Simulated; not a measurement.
# The cost of calculations on SiPNH4

SiPNH4 (SMILES [NH2+]=P[SiH2]) has 7 atoms, and is taken here with a charge of +1 and with spin multiplicity 2. A run at the r²SCAN-D4/def2-SVP level (70 basis functions) needed 1.6 s, on 1 thread of an Intel Xeon 6975P-C (Granite Rapids).

Neighbour distances: Si–P 2.18 Å, P–N 1.65 Å, Si–H 1.45 to 1.46 Å, N–H 1.01 Å. Single points, computed with an electronic-structure code. Settings: unrestricted. Hardware for each run: 1 thread of an Intel Xeon 6975P-C (Granite Rapids).

| Method | Basis | Energy (hartree) | Wall time | Notes |
| --- | --- | --- | --- | --- |
| r²SCAN-D4 | def2-SVP (70 functions) | −687.36205 | 1.6 s | no search from other starts |
| HF | STO-3G (27 functions) | −678.36288 | 0.18 s |  |

No ratio is drawn from the two times, since the runs differ in settings.

The r²SCAN-D4/def2-SVP run was launched with `dft run input.yaml --threads 1 --pin off --max-ram 2610MiB --events-out events.jsonl --progress --plain --runs-dir runs`.

Times are wall-clock times, each measured once on a shared host, where other jobs can slow it. The program was a development build of December 2026, and later builds may differ in speed. Unless noted, its times include a search for a lower state from other starts. Results belong to these settings; their convergence is not shown here.
